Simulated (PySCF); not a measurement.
# C4H12LaO4: results and run times by method

C4H12LaO4 has 21 atoms, and is taken here with a charge of −1 and with spin multiplicity 1. A run at the M06-L level (205 basis functions) took 1.8 min in PySCF, on 4 threads of an AMD EPYC (Zen 3), building on an earlier run. Every run below took under five minutes.

Neighbour distances: La–O 2.25 Å, C–O 1.36 Å, C–H 1.12 Å. Single points with forces, run with PySCF 2.14.0. Settings: La lcecp-1-SVP with ECP46, O def2-SVP, C def2-SVP, H def2-SVP (205 functions); density fitting; started from an earlier run. Each one ran with 4 threads of an AMD EPYC (Zen 3).

| Method | Energy (hartree) | HOMO–LUMO gap (eV) | Wall time |
| --- | --- | --- | --- |
| PBE | −491.48842 | 3.96 | 55 s |
| M06-L | −491.94255 | 4.98 | 1.8 min |

No cost ratio is given, because of a start from an earlier run.

The M06-L run was launched with `OMP_NUM_THREADS=4 python run.py`.

Times are wall-clock times, each measured once on a host shared with other jobs, which makes it rough. The results hold for the settings shown, and need not be converged.
